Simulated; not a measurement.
How long does CCSD(T) take for C2H6BClSi?

C2H6BClSi has 11 atoms, and is taken here as neutral and with spin multiplicity 1. A run at the CCSD(T)/def2-TZVPP level (261 basis functions) took 2.4 min, on 4 threads of an Arm Neoverse V1.

Neighbour distances include: Si–Cl 2.06 Å, Si–C 1.88 Å, B–Si 2.24 Å, B–C 1.57 Å. Single points, run with an electronic-structure code. Each run used 4 threads of an Arm Neoverse V1.

Method     Basis                       Energy (hartree)  Correlation energy (hartree)  HOMO–LUMO gap (eV)  Dipole (D)  Wall time  Notes
PBE-D4     def2-TZVPP (261 functions)  −853.98266        –                             4.34                0.81        2.9 s      also forces
r²SCAN-D4  def2-TZVPP (261 functions)  −854.34929        –                             4.93                0.89        6.0 s      also forces
B3LYP-D4   def2-TZVPP (261 functions)  −854.52584        –                             6.14                0.90        5.5 s      also forces
PBE0-D4    def2-TZVPP (261 functions)  −854.07098        –                             6.53                –           3.5 s
ωB97X-V    def2-TZVPP (261 functions)  −854.32929        –                             11.05               –           9.0 s
B2PLYP     def2-TZVPP (261 functions)  −854.11266        –                             –                   –           6.0 s      13 frozen orbitals
MP2        def2-QZVPP (491 functions)  −853.27800        −0.80405                      –                   –           26 s       13 frozen orbitals
CCSD(T)    def2-TZVPP (261 functions)  −853.28431        −0.83676                      –                   –           2.4 min    13 frozen orbitals

At the same numerical settings on the same kind of machine, r²SCAN-D4/def2-TZVPP took about 2.1 times as long as PBE-D4/def2-TZVPP, and B3LYP-D4/def2-TZVPP about 1.9 times. No ratio to PBE-D4/def2-TZVPP is drawn for the other higher levels, since the runs differ in settings.

The CCSD(T)/def2-TZVPP run was launched with:
    dft run in.yaml --threads 4 --pin off --events-out ev --progress --plain --max-ram 10444MiB

Each time is the wall time of a single run on a host shared with other jobs, which makes it rough. The times of the program are those of a development build of December 2026. Unless noted, its times include a search for a lower state from other starts. The results hold for the settings shown, and need not be converged.
